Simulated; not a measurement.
# Timings for C6H14O2: r²SCAN, PBE0 and more

C6H14O2 (SMILES CCOCC(O)CC) has 22 atoms, and is taken here as neutral and with spin multiplicity 1. A run at the PBE0-D4/def2-TZVP level (332 basis functions) finished in 6.6 s, on 2 threads of an Intel Xeon 6975P-C (Granite Rapids). Every run below took under ten seconds.

Neighbour distances: C–O 1.41 Å, C–C 1.52 to 1.53 Å, O–H 0.97 Å, C–H 1.09 to 1.10 Å. Single points, computed with an electronic-structure code. Each run used 2 threads of an Intel Xeon 6975P-C (Granite Rapids).

| Method | Basis | Energy (hartree) | HOMO–LUMO gap (eV) | Wall time | Notes |
| --- | --- | --- | --- | --- | --- |
| r²SCAN-D4 | def2-SVP (182 functions) | −386.98930 | 7.58 | 2.3 s | no search from other starts |
| HF | STO-3G (54 functions) | −380.28516 | – | 0.34 s |  |

No cost ratio is given, since the runs differ in settings.

Another geometry was used too. Neighbour distances: C–O 1.40 Å, C–C 1.52 Å, O–H 0.97 Å, C–H 1.10 to 1.11 Å. Single point, computed with an electronic-structure code. Settings: def2-TZVP (332 functions). PBE0-D4 took 6.6 s on 2 threads of an Intel Xeon 6975P-C (Granite Rapids). Result: energy −387.21509 hartree.

The PBE0-D4/def2-TZVP run was launched with `dft run input.yaml --threads 2 --pin off --max-ram 5220MiB --events-out events.jsonl --progress --plain --runs-dir runs`.

Times are wall-clock times, each measured once on a shared host, where other jobs can slow it. The times of the program are those of a development build of December 2026. Unless noted, its times include a search for a lower state from other starts. Results belong to these settings; their convergence is not shown here.
